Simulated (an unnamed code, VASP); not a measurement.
CaSiH2O4 at 2 levels of theory: results, times and hardware

The system is a periodic cell of composition CaSiH2O4. A run at the r²SCAN level (32 atoms, 4×4×4 k mesh) took 98 s in the unnamed code, on 1 thread of an AMD EPYC 9R45 (Zen 5).

Cell: 32 atoms, space group Fdd2, edges of 10.417, 6.399 and 11.451 Å, angles of 64.3°, 33.6° and 82.1°, 10.63 Å³ per atom. Single points with forces, stress, populations and field gradients, run with the unnamed code. Settings: a 4×4×4 k mesh; no spin polarisation. Hardware for each run: 1 thread of an AMD EPYC 9R45 (Zen 5).

Method  Basis        Gap (eV)  Pressure (GPa)  Largest force (eV/Å)  Wall time
PBE     PAW, 420 eV  5.15      −0.3            0.175                 44 s
r²SCAN  PAW, 500 eV  5.73      −4.7            0.578                 98 s

No cost ratio is given, since the runs differ in settings.

The cell is the same as above. Single point with forces, stress and field gradients, computed with VASP 6.6.1. Settings: plane waves to 580 eV with PAW (Ca_sv, H, O, Si); a 4×4×4 k mesh; no spin polarisation; r²SCAN on one NVIDIA H100 GPU and 4 MPI ranks on an AMD EPYC 7R13 (Zen 3). Result: gap 5.73 eV, pressure −4.4 GPa, largest force 0.542 eV/Å.

The forces show that the atoms are well away from equilibrium.

The r²SCAN (unnamed code) run was launched with:
    dft run input.yaml --threads 1 --pin off --max-ram 2560MiB --backend cpu --events-out ev --progress --plain --runs-dir out

Times are wall-clock times, each measured once on a host shared with other jobs, which makes it rough. The times of the unnamed code are those of a development build of December 2026. Gaps are read on the k mesh, which can miss the band edges. The results hold for the settings shown, and need not be converged.
